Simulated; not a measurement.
# CH3AlOS: results and run times by method

CH3AlOS has 7 atoms, and is taken here as neutral and with spin multiplicity 3, which need not be its ground state. A run at the CCSD(T)/ANO-RCC-VTZP level (170 basis functions) took 80 s, on 2 threads of an Intel Xeon 6975P-C (Granite Rapids). Every run below took under five minutes.

Neighbour distances include: Al–S 2.38 Å, C–S 1.68 Å, Al–O 1.90 Å, Al–C 2.41 Å. Single points, computed with an electronic-structure code. Settings: unrestricted. Hardware for each run: 2 threads of an Intel Xeon 6975P-C (Granite Rapids).

| Method | Basis | Energy (hartree) | Correlation energy (hartree) | Dipole (D) | Wall time | Notes |
| --- | --- | --- | --- | --- | --- | --- |
| LDA | x2c-TZVPPall (188 functions) | −753.97752 | – | 1.14 | 4.5 s | also forces |
| CCSD(T) | ANO-RCC-VTZP (170 functions) | −756.20351 | −0.67595 | – | 80 s | 12 frozen orbitals |

No cost ratio is given, since the runs differ in settings.

The CCSD(T)/ANO-RCC-VTZP run was launched with `dft run in.yaml --threads 2 --pin off --events-out ev --progress --plain --max-ram 4352MiB`.

Times are wall-clock times, each measured once on a shared host, where other jobs can slow it. The program was a development build of December 2026, and later builds may differ in speed. Unless noted, its times include a search for a lower state from other starts. The results hold for the settings shown, and need not be converged.
